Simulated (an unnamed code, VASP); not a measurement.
# RbMgH3 at 2 levels of theory: results, times and hardware

The system is a crystal of composition RbMgH3. A relaxation of cell and atoms at the r²SCAN+rVV10 level (10 atoms, 6×6×6 k mesh) took 44 s in the unnamed code, on 4 threads of an Arm Neoverse V1.

Starting cell: 10 atoms, space group R-3, edges of 6.758 Å, angles of 48°, 15.61 Å³ per atom. Relaxation of cell and atoms, computed with the unnamed code. Settings: plane waves to 500 eV with PAW; a 6×6×6 k mesh; no spin polarisation. r²SCAN+rVV10 took 44 s on 4 threads of an Arm Neoverse V1. Result: relaxed volume 15.67 Å³/atom, gap 3.47 eV.

The cell is the same as at the start above. Single point with forces and stress, run with VASP 6.6.1. Settings: plane waves to 600 eV with PAW (H, Mg, Rb_sv); a 4×4×4 k mesh; no spin polarisation; PBEsol with 1 MPI rank on an Intel Xeon. Result: gap 2.95 eV, pressure 0.0 GPa.

The r²SCAN+rVV10 run was launched with `dft run input.yaml --threads 4 --pin off --max-ram 4608MiB --backend cpu --events-out ev --progress --plain --runs-dir out`.

Each time is the wall time of a single run on a shared host, where other jobs can slow it. The unnamed code was a development build of December 2026, and later builds may differ in speed. Gaps are read on the k mesh, which can miss the band edges. Results belong to these settings; their convergence is not shown here.
